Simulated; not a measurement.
# The cost of calculations on TiCo2

The system is a crystal of composition TiCo2. A relaxation of cell and atoms at the r²SCAN level (6 atoms, 10×10×10 k mesh) finished in 11 min, on 1 thread of an Intel Xeon at 2.5 GHz (Skylake/Cascade Lake).

Starting cell: 6 atoms, space group Fd-3m, edges of 4.740 Å, angles of 60°, 12.55 Å³ per atom. Relaxations of cell and atoms, run with an electronic-structure code. Further output: populations. Settings: a 10×10×10 k mesh; spin-polarised. Hardware for each run: 1 thread of an Intel Xeon at 2.5 GHz (Skylake/Cascade Lake).

| Method | Basis | Relaxed volume (Å³/atom) | Gap (eV) | Net moment (μB) | Wall time | Notes |
| --- | --- | --- | --- | --- | --- | --- |
| PBE | PAW, 420 eV | 12.29 | none | 2.02 | 5.4 min |  |
| PBEsol | PAW, 420 eV | 11.73 | none | 0.00 | 8.7 min |  |
| r²SCAN | PAW, 500 eV | 12.46 | none | 4.13 | 11 min | also fields on a grid |

No ratio to PBE is drawn for r²SCAN, since the runs differ in settings.

The r²SCAN run was launched with `dft run input.yaml --threads 1 --pin off --max-ram 2560MiB --backend cpu --events-out ev --progress --plain --runs-dir out`.

Times are wall-clock times, each measured once on a shared host, where other jobs can slow it. The program was a development build of December 2026, and later builds may differ in speed. With spin, its times can include a search for a lower state. Some runs may not have reached the lowest state. The results hold for the settings shown, and need not be converged.
